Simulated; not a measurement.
The cost of calculations on Zn8Al16O33

The system is a supercell of composition Zn8Al16O33 with a charge of +1 per cell. A relaxation of the atoms at the HSE06 level (57 atoms, 1×1×1 shifted k mesh) took 90 s, on one NVIDIA GB300 GPU and 8 threads of an Arm Neoverse V2. Every run below took under five minutes.

Starting cell: 57 atoms, edges of 8.091 Å, angles of 90°, 9.29 Å³ per atom. Relaxation of the atoms, run with an electronic-structure code. Further output: populations and analysis of states. Settings: plane waves to 420 eV with PAW; a 1×1×1 shifted k mesh; spin-polarised; symmetry off. HSE06 took 90 s on one NVIDIA GB300 GPU and 8 threads of an Arm Neoverse V2. Result: gap 2.77 eV, net moment 1.00 μB.

Starting cell: 57 atoms, edges of 8.091 Å, angles of 90°, 9.29 Å³ per atom. Its atoms' positions may differ from those above. Relaxation of the atoms, computed with an electronic-structure code. Further output: populations. Settings: plane waves to 420 eV with PAW; a 1×1×1 shifted k mesh; spin-polarised; symmetry off. PBEsol took 19 s on one NVIDIA GB300 GPU and 8 threads of an Arm Neoverse V2. Result: gap 0.40 eV, net moment 1.00 μB.

The HSE06 run was launched with:
    dft run in.yaml --threads 8 --pin off --max-ram 118750MiB --runs-dir r --events-out ev --progress --plain --backend cuda --devices 0,

Times are wall-clock times, each measured once on a host shared with other jobs, which makes it rough. Other jobs may have used the GPU too. The times of the program are those of a development build of December 2026. With spin, its times can include a search for a lower state. Gaps lie between the cell's highest filled and lowest empty level on the k mesh. The 1×1×1 mesh is coarse, and a denser one would cost more. Results belong to these settings; their convergence is not shown here.
